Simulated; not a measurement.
# Timings for C2H5AlMg: HF and r²SCAN

C2H5AlMg (SMILES [MgH][CH]=[CH][AlH2]) has 9 atoms, and is taken here as neutral and with spin multiplicity 1. A run at the r²SCAN-D4/def2-SVP level (89 basis functions) needed 2.1 s, on 2 threads of an Arm Neoverse V1. Every run below took under ten seconds.

Neighbour distances include: Al–C 1.98 Å, Mg–C 2.07 Å, C–C 1.34 Å, Al–H 1.56 Å. Single points, computed with an electronic-structure code. Hardware for each run: 2 threads of an Arm Neoverse V1.
- r²SCAN-D4 (def2-SVP, 89 functions; no search from other starts): 2.1 s; energy −521.32280 hartree
- HF (STO-3G, 33 functions): 0.16 s; energy −513.73369 hartree

No cost ratio is given, since the runs differ in settings.

The r²SCAN-D4/def2-SVP run was launched with `dft run input.yaml --threads 2 --pin off --max-ram 4350MiB --events-out events.jsonl --progress --plain --runs-dir runs`.

Times are wall-clock times, each measured once on a shared host, where other jobs can slow it. The program was a development build of December 2026, and later builds may differ in speed. Unless noted, its times include a search for a lower state from other starts. The results hold for the settings shown, and need not be converged.
